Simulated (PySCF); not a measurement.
# C7H11FSi at 2 levels of theory: results, times and hardware

C7H11FSi (SMILES C=C[SiH]1CC=C(CF)C1) has 20 atoms, and is taken here as neutral and with spin multiplicity 1. An NMR calculation at the PBE0/pcSseg-1 level (215 basis functions) took 78 s in PySCF, on 1 thread of an Arm Neoverse N1. Every run below took under five minutes.

Neighbour distances include: Si–C 1.87 to 1.90 Å, C–F 1.37 Å, C–C 1.34 to 1.51 Å, Si–H 1.50 Å. NMR calculations, run with PySCF 2.14.0 (with in-house routines). Settings: pcSseg-1 (215 functions); density fitting. Each one ran with 1 thread of an Arm Neoverse N1.
- PBE0 (also field gradients): 78 s; mean C shielding 85.9 ppm, mean H shielding 27.12 ppm, HOMO–LUMO gap 6.45 eV
- ωB97X-D: 93 s; mean C shielding 86.1 ppm, mean H shielding 27.29 ppm, HOMO–LUMO gap 10.07 eV

No cost ratio is given, since the runs differ in settings.

Times are wall-clock times, each measured once on a host shared with other jobs, which makes it rough. Results belong to these settings; their convergence is not shown here.
